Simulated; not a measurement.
# Timings for Sc3Bi: PBE and r²SCAN

The system is a crystal of composition Sc3Bi. A relaxation of cell and atoms at the r²SCAN level (8 atoms, 6×6×8 k mesh) took 6.8 min, on 1 thread of an Intel Xeon Platinum 8259CL (Cascade Lake).

Starting cell: 8 atoms, space group P6_3/mmc, edges of 6.528, 6.528 and 5.174 Å, angles of 90°, 90° and 120°, 23.87 Å³ per atom. Relaxations of cell and atoms, computed with an electronic-structure code. Settings: a 6×6×8 k mesh; no spin polarisation.

| Method | Basis | Relaxed volume (Å³/atom) | Gap (eV) | Wall time | Hardware |
| --- | --- | --- | --- | --- | --- |
| PBE | PAW, 420 eV | 23.77 | none | 73 s | 2 threads, Intel Xeon Platinum 8259CL (Cascade Lake) |
| r²SCAN | PAW, 500 eV | 23.51 | none | 6.8 min | 1 thread, Intel Xeon Platinum 8259CL (Cascade Lake) |

No ratio is drawn from the two times, since the runs differ in hardware and settings.

The r²SCAN run was launched with `dft run input.yaml --threads 1 --pin off --max-ram 2560MiB --backend cpu --events-out ev --progress --plain --runs-dir out`.

Each time is the wall time of a single run on a host shared with other jobs, which makes it rough. The program was a development build of December 2026, and later builds may differ in speed. Results belong to these settings; their convergence is not shown here.
